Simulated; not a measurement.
Mo4Si2 at 3 levels of theory: results, times and hardware

Mo4Si2 has 6 atoms, and is taken here as neutral and with spin multiplicity 3, which need not be its ground state. A run at the PBE0-D4/def2-TZVP level (234 basis functions) needed 60 s, on 4 threads of an Intel Xeon Platinum 8259CL (Cascade Lake). Every run below took under five minutes.

Neighbour distances: Mo–Mo 2.24 to 3.02 Å, Mo–Si 2.41 to 2.51 Å. Single points, run with an electronic-structure code. Settings: def2-TZVP (234 functions); unrestricted; no search from other starts; core potential. Hardware for each run: 4 threads of an Intel Xeon Platinum 8259CL (Cascade Lake).

Method     Energy (hartree)  Wall time  Notes
PBE-D4     −851.73362        14 s       started from an earlier run
r²SCAN-D4  −851.93058        55 s       started from an earlier run
PBE0-D4    −851.52357        60 s

No ratio to PBE-D4 is drawn for r²SCAN-D4 or PBE0-D4, because of different settings or a start from an earlier run.

The PBE0-D4 run was launched with:
    dft run in.yaml --threads 4 --pin off --events-out ev --progress --plain --max-ram 4787MiB

Times are wall-clock times, each measured once on a shared host, where other jobs can slow it. The program was a development build of December 2026, and later builds may differ in speed. Results belong to these settings; their convergence is not shown here.
